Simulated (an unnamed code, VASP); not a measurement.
# Timings for Au2ZnCl4: r²SCAN

The system is a crystal of composition Au2ZnCl4. A relaxation of cell and atoms at the r²SCAN+rVV10 level (7 atoms, 6×6×6 k mesh) needed 2.3 h in VASP, with 1 MPI rank on an AMD EPYC (Zen 5).

Starting cell: 7 atoms, space group I422, edges of 5.731 Å, angles of 109.3°, 109.3° and 109.8°, 20.70 Å³ per atom. Relaxation of cell and atoms, computed with VASP 6.6.1. Settings: plane waves to 550 eV with PAW (Au, Cl, Zn); a 6×6×6 k mesh; no spin polarisation. r²SCAN+rVV10 took 2.3 h with 1 MPI rank on an AMD EPYC (Zen 5). Result: relaxed volume 21.00 Å³/atom, no gap.

The time of r²SCAN+rVV10 includes a first relaxation with PBE, which took 27 min.

Starting cell: 7 atoms, space group I422, edges of 6.196 Å, angles of 104°, 104° and 121.1°, 25.35 Å³ per atom. Relaxation of cell and atoms, run with the unnamed code. Settings: plane waves to 420 eV with PAW; a 4×4×4 k mesh; no spin polarisation; PBEsol. Result: relaxed volume 20.70 Å³/atom, no gap.

Each step of the r²SCAN+rVV10 run was launched with `mpirun -np 1 vasp_std > vasp.out`.

Times are wall-clock times, each measured once on a shared host, where other jobs can slow it. The results hold for the settings shown, and need not be converged.
